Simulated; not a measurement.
What PBE and PBE0 cost for Ga3P2Cl3

Ga3P2Cl3 has 8 atoms, and is taken here with a charge of −1 and with spin multiplicity 2. A run at the PBE0-D4/def2-SVP level (186 basis functions) took 8.5 s, on 4 threads of an Intel Xeon 6975P-C (Granite Rapids). Every run below took under ten seconds.

Neighbour distances: Ga–Ga 2.55 Å, Ga–Cl 2.14 to 2.47 Å, Ga–P 2.30 to 2.37 Å, P–P 2.31 Å. Single points, run with an electronic-structure code. Settings: def2-SVP (186 functions); unrestricted; no search from other starts. Each run used 4 threads of an Intel Xeon 6975P-C (Granite Rapids).

Method   Energy (hartree)  Wall time  Notes
PBE-D4   −7835.08672       4.4 s      started from an earlier run
PBE0-D4  −7835.37090       8.5 s

No ratio is drawn from the two times, since the runs differ in settings. The highest filled level lies above zero in at least one run, where the extra charge is then held only by the finite basis.

The PBE0-D4 run was launched with:
    dft run in.yaml --threads 4 --pin off --events-out ev --progress --plain --max-ram 4787MiB

Each time is the wall time of a single run on a host shared with other jobs, which makes it rough. The program was a development build of December 2026, and later builds may differ in speed. Results belong to these settings; their convergence is not shown here.
